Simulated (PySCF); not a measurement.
What M06-L and CAM-B3LYP cost for COPm

COPm has 3 atoms, and is taken here with a charge of +3 and with spin multiplicity 1. A run at the CAM-B3LYP level (61 basis functions) took 1.8 s in PySCF, on 2 threads of an Arm Neoverse V1, building on an earlier run. Every run below took under ten seconds.

Neighbour distances: Pm–C 2.65 Å, C–O 1.11 Å. Single points with forces, run with PySCF 2.14.0. Settings: Pm lcecp-1-SVP with ECP50, C def2-SVP, O def2-SVP (61 functions); density fitting; 4 f electrons in the core, outside the multiplicity; started from an earlier run. Each one ran with 2 threads of an Arm Neoverse V1.

Method     Energy (hartree)  HOMO–LUMO gap (eV)  Wall time
M06-L      −145.95734        5.48                2.0 s
CAM-B3LYP  −145.86953        9.88                1.8 s

No ratio is drawn from the two times, because of a start from an earlier run.

The CAM-B3LYP run was launched with:
    OMP_NUM_THREADS=2 python run.py

Each time is the wall time of a single run on a host shared with other jobs, which makes it rough. The results hold for the settings shown, and need not be converged.
